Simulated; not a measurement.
# How long does r²SCAN take for SnSi2H5Cl?

SnSi2H5Cl (SMILES [SiH3][Sn][SiH2]Cl) has 9 atoms, and is taken here as neutral and with spin multiplicity 1. A run at the r²SCAN-D4/def2-SVP level (105 basis functions) finished in 0.99 s, on 2 threads of an Intel Xeon 6975P-C (Granite Rapids). Every run below took under ten seconds.

Neighbour distances: Sn–Si 2.60 to 2.62 Å, Si–Cl 2.05 Å, Si–H 1.47 to 1.48 Å. Single points, run with an electronic-structure code. Hardware for each run: 2 threads of an Intel Xeon 6975P-C (Granite Rapids).

| Method | Basis | Energy (hartree) | HOMO–LUMO gap (eV) | Wall time | Notes |
| --- | --- | --- | --- | --- | --- |
| r²SCAN-D4 | def2-SVP (105 functions) | −1256.17870 | 1.60 | 0.99 s | no search from other starts; core potential |
| HF | STO-3G (59 functions) | −6992.03834 | – | 0.40 s |  |

No cost ratio is given, since the runs differ in settings.

The r²SCAN-D4/def2-SVP run was launched with `dft run input.yaml --threads 2 --pin off --max-ram 4350MiB --events-out events.jsonl --progress --plain --runs-dir runs`.

Each time is the wall time of a single run on a shared host, where other jobs can slow it. The times of the program are those of a development build of December 2026. Unless noted, its times include a search for a lower state from other starts. The results hold for the settings shown, and need not be converged.
